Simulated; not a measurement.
The cost of calculations on Li3SbP2O8

The system is a crystal of composition Li3SbP2O8. A run at the r²SCAN level (14 atoms, 4×4×4 k mesh) took 20 s, on 1 thread of an Intel Xeon Platinum 8488C (Sapphire Rapids). Every run below took under a minute.

Cell: 14 atoms, space group C2/m, edges of 5.172, 5.172 and 6.326 Å, angles of 91.3°, 91.3° and 67.1°, 11.13 Å³ per atom. Single points with forces, stress, populations and field gradients, computed with an electronic-structure code. Settings: a 4×4×4 k mesh; no spin polarisation. Each run used 1 thread of an Intel Xeon Platinum 8488C (Sapphire Rapids).

Method  Basis        Gap (eV)  Pressure (GPa)  Largest force (eV/Å)  Wall time
PBE     PAW, 420 eV  2.95      0.2             0.730                 11 s
r²SCAN  PAW, 500 eV  3.30      −4.9            0.880                 20 s

No ratio is drawn from the two times, since the runs differ in settings. The forces show that the atoms are well away from equilibrium.

The r²SCAN run was launched with:
    dft run input.yaml --threads 1 --pin off --max-ram 3072MiB --backend cpu --events-out ev --progress --plain --runs-dir out

Times are wall-clock times, each measured once on a shared host, where other jobs can slow it. The program was a development build of December 2026, and later builds may differ in speed. Gaps are read on the k mesh, which can miss the band edges. Results belong to these settings; their convergence is not shown here.
